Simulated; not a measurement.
# Timings for BSi2H6F: HF and r²SCAN

BSi2H6F (SMILES F[SiH+][BH2-][SiH3]) has 10 atoms, and is taken here as neutral and with spin multiplicity 1. A run at the r²SCAN-D4/def2-SVP level (94 basis functions) took 3.3 s, on 1 thread of an Arm Neoverse V2. Every run below took under ten seconds.

Neighbour distances: Si–F 1.63 Å, B–Si 1.90 to 2.02 Å, Si–H 1.47 to 1.48 Å, B–H 1.20 Å. Single points, run with an electronic-structure code. Each one ran with 1 thread of an Arm Neoverse V2.
- r²SCAN-D4 (def2-SVP, 94 functions; no search from other starts): 3.3 s; energy −706.88182 hartree
- HF (STO-3G, 34 functions): 0.18 s; energy −697.07165 hartree

No ratio is drawn from the two times, since the runs differ in settings.

The r²SCAN-D4/def2-SVP run was launched with `dft run input.yaml --threads 1 --pin off --max-ram 2610MiB --events-out events.jsonl --progress --plain --runs-dir runs`.

Times are wall-clock times, each measured once on a host shared with other jobs, which makes it rough. The times of the program are those of a development build of December 2026. Unless noted, its times include a search for a lower state from other starts. Results belong to these settings; their convergence is not shown here.
